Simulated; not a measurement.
# C3H4N2 at 11 levels of theory: results, times and hardware

C3H4N2 (SMILES C=NC1C=N1) has 9 atoms, and is taken here as neutral and with spin multiplicity 1. A run at the CCSD(T)/def2-TZVPP level (211 basis functions) took 1.8 min, on 2 threads of an Arm Neoverse V1. Every run below took under five minutes.

Neighbour distances: C–N 1.25 to 1.53 Å, C–C 1.44 Å, C–H 1.08 to 1.10 Å. Single points, run with an electronic-structure code. Each one ran with 2 threads of an Arm Neoverse V1.

| Method | Basis | Energy (hartree) | Correlation energy (hartree) | HOMO–LUMO gap (eV) | Dipole (D) | Wall time | Notes |
| --- | --- | --- | --- | --- | --- | --- | --- |
| LDA | def2-TZVPP (211 functions) | −224.24479 | – | 3.75 | – | 1.4 s |  |
| BLYP-D4 | def2-TZVPP (211 functions) | −226.14867 | – | 3.94 | – | 2.5 s |  |
| B97M-V | def2-TZVPP (211 functions) | −226.19195 | – | 4.68 | – | 11 s |  |
| r²SCAN-D4 | def2-TZVPP (211 functions) | −226.07572 | – | 4.41 | 1.63 | 5.5 s | also forces |
| HSE06-D4 | def2-TZVPP (211 functions) | −225.92998 | – | 5.66 | – | 3.3 s |  |
| LC-ωPBE | def2-TZVPP (211 functions) | −226.04573 | – | 11.64 | – | 2.9 s |  |
| PBE0-D4 | def2-TZVPP (211 functions) | −225.94239 | – | 6.45 | – | 3.0 s |  |
| B2PLYP | def2-TZVPP (211 functions) | −226.01917 | – | – | – | 6.5 s | 5 frozen orbitals |
| MP2 | def2-QZVPP (405 functions) | −225.74215 | −0.92783 | – | – | 25 s | 5 frozen orbitals |
| RPA@PBE | def2-TZVPP (211 functions) | −226.12653 | −1.37246 | – | – | 6.0 s | 5 frozen orbitals |
| CCSD(T) | def2-TZVPP (211 functions) | −225.73871 | −0.93441 | – | – | 1.8 min | 5 frozen orbitals |

With matching settings and hardware, B2PLYP/def2-TZVPP took about 4.7 times as long as LDA/def2-TZVPP, RPA@PBE/def2-TZVPP about 4.3 times and CCSD(T)/def2-TZVPP about 79 times. No ratio to LDA/def2-TZVPP is drawn for r²SCAN-D4/def2-TZVPP or MP2/def2-QZVPP, since the runs differ in settings.

The CCSD(T)/def2-TZVPP run was launched with `dft run in.yaml --threads 2 --pin off --events-out ev --progress --plain --max-ram 4352MiB`.

Each time is the wall time of a single run on a shared host, where other jobs can slow it. The times of the program are those of a development build of December 2026. Unless noted, its times include a search for a lower state from other starts. Results belong to these settings; their convergence is not shown here.
